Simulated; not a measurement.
# C14H4F6N4S4: results and run times by method

C14H4F6N4S4 has 32 atoms, and is taken here with a charge of −1 and with spin multiplicity 2. A run at the PBE0-D4/def2-TZVP level (916 basis functions) took 23 s, on one NVIDIA H100 GPU and 2 threads of an AMD EPYC 7R13 (Zen 3). Every run below took under a minute.

Neighbour distances include: C–S 1.73 to 1.76 Å, C–F 1.33 to 1.34 Å, C–N 1.30 to 1.36 Å, C–C 1.38 to 1.51 Å. Single points, computed with an electronic-structure code. Settings: def2-TZVP (916 functions); unrestricted; no search from other starts; density fitting. Each one ran with one NVIDIA H100 GPU and 2 threads of an AMD EPYC 7R13 (Zen 3).
- PBE-D4 (started from an earlier run): 19 s; energy −2945.38872 hartree
- PBE0-D4: 23 s; energy −2945.49643 hartree

No cost ratio is given, since the runs differ in settings.

The PBE0-D4 run was launched with `dft run in.yaml --threads 2 --pin off --events-out ev --progress --plain --max-ram 32768MiB --backend cuda --devices 0, --max-vram 18GiB`.

Each time is the wall time of a single run on a shared host, where other jobs can slow it. Other jobs may have used the GPU too. The program was a development build of December 2026, and later builds may differ in speed. The results hold for the settings shown, and need not be converged.
